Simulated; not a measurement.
Timings for ZnSnO2: PBE, HSE06 and more

The system is a periodic cell of composition ZnSnO2. A run at the HSE06 level (16 atoms, 4×2×2 k mesh) took 92 s, on one NVIDIA H100 GPU and 2 threads of an AMD EPYC 7R13 (Zen 3). Every run below took under five minutes.

Cell: 16 atoms, edges of 3.390, 8.064 and 9.069 Å, angles of 85.7°, 79.2° and 78°, 14.88 Å³ per atom. Single points with forces, stress and bands on a path, computed with an electronic-structure code. Settings: no spin polarisation. Hardware for each run: one NVIDIA H100 GPU and 2 threads of an AMD EPYC 7R13 (Zen 3).

Method  Basis        k mesh  Gap (eV)  Pressure (GPa)  Largest force (eV/Å)  Wall time  Notes
PBE     PAW, 420 eV  8×4×4   1.64      5.8             0.557                 18 s
r²SCAN  PAW, 500 eV  8×4×4   1.91      1.2             0.018                 24 s       also fields on a grid
HSE06   PAW, 420 eV  4×2×2   2.60      1.6             0.210                 92 s
PBE0    PAW, 420 eV  4×2×2   3.29      1.5             0.210                 72 s

No ratio to PBE is drawn for r²SCAN, HSE06 or PBE0, since the runs differ in settings.

Starting cell: 16 atoms, edges of 3.437, 8.061 and 9.147 Å, angles of 86.3°, 79.1° and 77.9°, 15.21 Å³ per atom. Relaxation of cell and atoms, computed with an electronic-structure code. Further output: fields on a grid. Settings: plane waves to 500 eV with PAW; an 8×4×4 k mesh; no spin polarisation. r²SCAN+rVV10 took 1.8 min on one NVIDIA H100 GPU and 2 threads of an AMD EPYC 7R13 (Zen 3). Result: relaxed volume 14.88 Å³/atom, gap 1.87 eV.

Each time is the wall time of a single run on a host shared with other jobs, which makes it rough. Other jobs may have used the GPU too. The times of the program are those of a development build of December 2026. Gaps are read on the k mesh, which can miss the band edges. Results belong to these settings; their convergence is not shown here.
